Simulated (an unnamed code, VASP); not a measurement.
# The cost of calculations on MoS2

The system is a crystal of composition MoS2. A relaxation of cell and atoms at the r²SCAN+rVV10 level (3 atoms, 10×10×10 k mesh) needed 40 s in the unnamed code, on 2 threads of an AMD EPYC 7R13 (Zen 3).

Starting cell: 3 atoms, space group I4/mmm, edges of 6.216 Å, angles of 152.8°, 152.8° and 38.8°, 16.69 Å³ per atom. Relaxation of cell and atoms, run with the unnamed code. Further output: fields on a grid. Settings: plane waves to 500 eV with PAW; a 10×10×10 k mesh; no spin polarisation. r²SCAN+rVV10 took 40 s on 2 threads of an AMD EPYC 7R13 (Zen 3). Result: relaxed volume 16.92 Å³/atom, no gap.

The cell is the same as at the start above. Single point with forces and stress, run with VASP 6.6.1. Settings: plane waves to 500 eV with PAW (Mo_sv, S); an 8×8×8 k mesh; no spin polarisation; PBEsol, with 1 MPI rank on an Intel Xeon. Result: no gap, pressure 0.0 GPa.

The r²SCAN+rVV10 run was launched with `dft run input.yaml --threads 2 --pin off --max-ram 20275MiB --backend cpu --events-out ev --progress --plain --runs-dir out`.

Each time is the wall time of a single run on a host shared with other jobs, which makes it rough. The unnamed code was a development build of December 2026, and later builds may differ in speed. Results belong to these settings; their convergence is not shown here.
